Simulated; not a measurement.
What r²SCAN and CCSD(T) cost for C5H9BO2

C5H9BO2 (SMILES [BH2-]1[O+]=CC2CCC1O2) has 17 atoms, and is taken here as neutral and with spin multiplicity 1. A run at the CCSD(T)/def2-SVP level (157 basis functions) took 38 s, on 2 threads of an Intel Xeon 6975P-C (Granite Rapids).

Neighbour distances include: C–O 1.23 to 1.47 Å, B–O 1.63 Å, C–C 1.51 to 1.57 Å, B–C 1.62 Å. Single points, computed with an electronic-structure code. Each run used 2 threads of an Intel Xeon 6975P-C (Granite Rapids).

Method   Basis                       Energy (hartree)  Correlation energy (hartree)  Wall time  Notes
MP2      def2-TZVPP (374 functions)  −370.48749        −1.40124                      18 s       8 frozen orbitals
CCSD(T)  def2-SVP (157 functions)    −369.90764        −1.24238                      38 s       8 frozen orbitals

No cost ratio is given, since the runs differ in settings.

Another geometry was used too. Neighbour distances include: C–O 1.23 to 1.44 Å, B–O 1.52 Å, C–C 1.50 to 1.56 Å, B–C 1.66 Å. Single point, run with an electronic-structure code. Settings: def2-SVP (157 functions); no search from other starts. r²SCAN-D4 took 2.2 s on 2 threads of an Intel Xeon 6975P-C (Granite Rapids). Result: energy −370.72312 hartree, HOMO–LUMO gap 2.45 eV.

The CCSD(T)/def2-SVP run was launched with:
    dft run input.yaml --threads 2 --pin off --max-ram 5220MiB --events-out events.jsonl --progress --plain --runs-dir runs

Each time is the wall time of a single run on a host shared with other jobs, which makes it rough. The times of the program are those of a development build of December 2026. Unless noted, its times include a search for a lower state from other starts. Results belong to these settings; their convergence is not shown here.
